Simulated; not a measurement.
GaGeNH3: results and run times by method

GaGeNH3 (SMILES [GaH][NH+]=[GeH-]) has 6 atoms, and is taken here as neutral and with spin multiplicity 2. A run at the r²SCAN-D4/def2-SVP level (93 basis functions) needed 3.3 s, on 1 thread of an Intel Xeon 6975P-C (Granite Rapids). Every run below took under ten seconds.

Neighbour distances include: Ge–N 1.80 Å, Ga–N 1.94 Å, Ge–H 1.67 Å, Ga–H 1.83 Å. Single points, computed with an electronic-structure code. Settings: unrestricted. Each one ran with 1 thread of an Intel Xeon 6975P-C (Granite Rapids).

Method     Basis                    Energy (hartree)  Wall time  Notes
r²SCAN-D4  def2-SVP (93 functions)  −4057.76744       3.3 s      no search from other starts
HF         STO-3G (44 functions)    −4008.16647       6.6 s

No ratio is drawn from the two times, since the runs differ in settings.

The r²SCAN-D4/def2-SVP run was launched with:
    dft run input.yaml --threads 1 --pin off --max-ram 2610MiB --events-out events.jsonl --progress --plain --runs-dir runs

Times are wall-clock times, each measured once on a host shared with other jobs, which makes it rough. The program was a development build of December 2026, and later builds may differ in speed. Unless noted, its times include a search for a lower state from other starts. Results belong to these settings; their convergence is not shown here.
